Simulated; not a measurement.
Timings for GaH: PBE, full CI and more

GaH has 2 atoms, and is taken here as neutral and with spin multiplicity 3, which need not be its ground state. A run at the full CI/cc-pVQZ level (98 basis functions) took 38 s, on 1 thread of an Arm Neoverse V2. Every run below took under a minute.

Neighbour distances: Ga–H 1.61 Å. The geometry need not be a minimum. Single points, computed with an electronic-structure code. Each run used 1 thread of an Arm Neoverse V2.

Method    Basis                      Energy (hartree)  Correlation energy (hartree)  Wall time  Notes
BLYP      cc-pVQZ (98 functions)     −1925.45155       –                             2.0 s      unrestricted
PBE       cc-pVQZ (98 functions)     −1925.08556       –                             1.9 s      unrestricted
r²SCAN    cc-pVQZ (98 functions)     −1925.36903       –                             4.6 s      unrestricted
HF        cc-pVQZ (98 functions)     −1923.78933       –                             0.93 s     unrestricted
HSE06     cc-pVQZ (98 functions)     −1925.12586       –                             2.5 s      unrestricted
PBE0      cc-pVQZ (98 functions)     −1925.12635       –                             2.4 s      unrestricted
ωB97M-V   cc-pVQZ (98 functions)     −1925.26921       –                             6.5 s      unrestricted
B2PLYP    cc-pVQZ (98 functions)     −1924.96504       –                             3.0 s      14 frozen orbitals; unrestricted
MP2       cc-pVTZ-DK (57 functions)  −1942.74547       −0.04407                      1.3 s      14 frozen orbitals; restricted open-shell
RPA@PBE   cc-pVQZ (98 functions)     −1923.89538       −0.13263                      2.9 s      14 frozen orbitals; unrestricted
CCSD(T)   cc-pVQZ (98 functions)     −1923.84810       −0.05874                      3.7 s      14 frozen orbitals; unrestricted
CCSDT     cc-pVDZ (32 functions)     −1938.82571       −0.07514                      17 s       no frozen orbitals; unrestricted; scalar-relativistic
CCSDT(Q)  cc-pVQZ (98 functions)     −1923.84858       −0.05922                      48 s       14 frozen orbitals; unrestricted
full CI   cc-pVQZ (98 functions)     −1923.84781       –                             38 s       14 frozen orbitals; restricted open-shell

No ratio to PBE/cc-pVQZ is drawn for the higher levels, because of different settings or searches for a lower state. CCSDT(Q)/cc-pVQZ lies 0.48 millihartree below CCSD(T)/cc-pVQZ.

Another geometry was used too. No bond of normal length joins Ga and H, which come within 1.91 Å. The geometry need not be a minimum. Single points, computed with an electronic-structure code. Each run used 1 thread of an Arm Neoverse V2.

Method               Basis                   Energy (hartree)  Wall time  Notes
PBE                  cc-pVQZ (98 functions)  −1925.07735       1.8 s      unrestricted
FIC-NEVPT4(SD)(4,6)  6-31G (31 functions)    −1923.43881       1.7 s      frozen core; restricted open-shell

No ratio is drawn from the two times, since the runs differ in settings.

The full CI/cc-pVQZ run was launched with:
    dft run in.yaml --threads 1 --pin off --events-out ev --progress --plain --max-ram 2393MiB

Times are wall-clock times, each measured once on a host shared with other jobs, which makes it rough. The times of the program are those of a development build of December 2026. Unless noted, its times include a search for a lower state from other starts. The results hold for the settings shown, and need not be converged.
